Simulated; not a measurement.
# What r²SCAN and CCSD(T) cost for C5H4OS3

C5H4OS3 (SMILES O=c1c(S)cscc1S) has 13 atoms, and is taken here as neutral and with spin multiplicity 1. A run at the CCSD(T)/def2-SVP level (158 basis functions) needed 2.5 min, on 2 threads of an Intel Xeon at 2.5 GHz (Skylake/Cascade Lake).

Neighbour distances include: C–S 1.72 to 1.77 Å, C–O 1.25 Å, C–C 1.38 to 1.48 Å, S–H 1.37 to 1.39 Å. Single points, computed with an electronic-structure code. Each one ran with 2 threads of an Intel Xeon at 2.5 GHz (Skylake/Cascade Lake).
- MP2 (def2-TZVPP, 368 functions; 21 frozen orbitals): 1.7 min; energy −1460.75929 hartree, correlation energy −1.54797 hartree
- CCSD(T) (def2-SVP, 158 functions; 21 frozen orbitals): 2.5 min; energy −1459.82961 hartree, correlation energy −1.34082 hartree

No ratio is drawn from the two times, since the runs differ in settings.

Another geometry was used too. Neighbour distances include: C–S 1.72 to 1.76 Å, C–O 1.23 Å, C–C 1.35 to 1.46 Å, S–H 1.34 Å. Single point, computed with an electronic-structure code. Settings: def2-SVP (158 functions); no search from other starts. r²SCAN-D4 took 9.0 s on 2 threads of an Intel Xeon at 2.5 GHz (Skylake/Cascade Lake). Result: energy −1461.93344 hartree, HOMO–LUMO gap 2.89 eV.

The CCSD(T)/def2-SVP run was launched with `dft run input.yaml --threads 2 --pin off --max-ram 5220MiB --events-out events.jsonl --progress --plain --runs-dir runs`.

Times are wall-clock times, each measured once on a host shared with other jobs, which makes it rough. The times of the program are those of a development build of December 2026. Unless noted, its times include a search for a lower state from other starts. The results hold for the settings shown, and need not be converged.
